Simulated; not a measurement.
GdTl3: results and run times by method

The system is a crystal of composition GdTl3. A relaxation of cell and atoms at the r²SCAN level (4 atoms, 8×8×8 k mesh) finished in 15 s, on 8 threads of an Intel Xeon 6975P-C (Granite Rapids). Every run below took under a minute.

Starting cell: 4 atoms, space group Pm-3m, edges of 4.706 Å, angles of 90°, 26.05 Å³ per atom. Relaxations of cell and atoms, run with an electronic-structure code. Further output: populations. Settings: an 8×8×8 k mesh; spin-polarised. Each one ran with 8 threads of an Intel Xeon 6975P-C (Granite Rapids).

Method  Basis        Relaxed volume (Å³/atom)  Gap (eV)  Net moment (μB)  Wall time
PBE     PAW, 420 eV  27.79                     none      6.99             7.8 s
PBEsol  PAW, 420 eV  25.85                     none      6.99             5.9 s
r²SCAN  PAW, 500 eV  26.77                     none      7.22             15 s

No ratio to PBE is drawn for r²SCAN, since the runs differ in settings.

The r²SCAN run was launched with:
    dft run input.yaml --threads 8 --pin off --max-ram 14336MiB --backend cpu --events-out ev --progress --plain --runs-dir out

Each time is the wall time of a single run on a host shared with other jobs, which makes it rough. The times of the program are those of a development build of December 2026. Some runs may not have reached the lowest state. The results hold for the settings shown, and need not be converged.
